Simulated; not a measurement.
Timings for B32As31O: PBEsol and HSE06

The system is a supercell of composition B32As31O. A run at the HSE06 level (64 atoms, 1×1×1 shifted k mesh) finished in 32 s, on one NVIDIA GB200 GPU and 8 threads of an Arm Neoverse V2. Every run below took under a minute.

Cell: 64 atoms, edges of 9.536 Å, angles of 90°, 13.55 Å³ per atom. Single point with forces, populations and analysis of states, run with an electronic-structure code. Settings: plane waves to 420 eV with PAW; a 1×1×1 shifted k mesh; spin-polarised; symmetry off. HSE06 took 32 s on one NVIDIA GB200 GPU and 8 threads of an Arm Neoverse V2. Result: gap 1.61 eV, largest force 0.133 eV/Å, net moment 1.00 μB.

Starting cell: 64 atoms, edges of 9.536 Å, angles of 90°, 13.55 Å³ per atom. Its atoms' positions may differ from those above. Relaxation of the atoms, run with an electronic-structure code. Further output: populations. Settings: plane waves to 420 eV with PAW; a 1×1×1 shifted k mesh; spin-polarised; symmetry off. PBEsol took 9.1 s on one NVIDIA GB200 GPU and 8 threads of an Arm Neoverse V2. Result: gap 0.67 eV, net moment 1.00 μB.

The HSE06 run was launched with:
    dft run in.yaml --threads 8 --pin off --max-ram 118750MiB --runs-dir r --events-out ev --progress --plain --backend cuda --devices 0, --max-vram 170GiB

Times are wall-clock times, each measured once on a host shared with other jobs, which makes it rough. Other jobs may have used the GPU too. The times of the program are those of a development build of December 2026. With spin, its times can include a search for a lower state. Gaps lie between the cell's highest filled and lowest empty level on the k mesh. Results belong to these settings; their convergence is not shown here.
